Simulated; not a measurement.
# AsHO at 10 levels of theory: results, times and hardware

AsHO has 3 atoms, and is taken here as neutral and with spin multiplicity 1. A run at the CCSD(T)/def2-QZVPP level (176 basis functions) needed 41 s, on 1 thread of an Arm Neoverse V1. Every run below took under five minutes.

Neighbour distances: As–O 1.78 Å, O–H 0.96 Å. Single points, run with an electronic-structure code. Settings: def2-QZVPP (176 functions). Each one ran with 1 thread of an Arm Neoverse V1.

| Method | Energy (hartree) | Correlation energy (hartree) | Wall time | Notes |
| --- | --- | --- | --- | --- |
| BLYP | −2311.79449 | – | 39 s | unrestricted |
| PBE | −2311.33447 | – | 34 s | unrestricted |
| B97M-V | −2311.30030 | – | 2.3 min | unrestricted |
| r²SCAN | −2311.69769 | – | 70 s | unrestricted |
| HF | −2309.70980 | – | 31 s | unrestricted |
| B3LYP | −2311.78982 | – | 53 s | unrestricted |
| PBE0 | −2311.39111 | – | 40 s | unrestricted |
| ωB97M-V | −2311.59580 | – | 88 s | unrestricted |
| B2PLYP | −2311.29162 | – | 40 s | 15 frozen orbitals; unrestricted |
| CCSD(T) | −2310.08563 | −0.41773 | 41 s | 15 frozen orbitals |

No ratio to PBE is drawn for the higher levels, because of different settings or searches for a lower state. ⟨S²⟩ of the unrestricted determinant reaches 1.02, against 0.00 for a pure spin state.

The CCSD(T) run was launched with `dft run in.yaml --threads 1 --pin off --events-out ev --progress --plain --max-ram 2393MiB`.

Times are wall-clock times, each measured once on a shared host, where other jobs can slow it. The times of the program are those of a development build of December 2026. Unless noted, its times include a search for a lower state from other starts. Results belong to these settings; their convergence is not shown here.
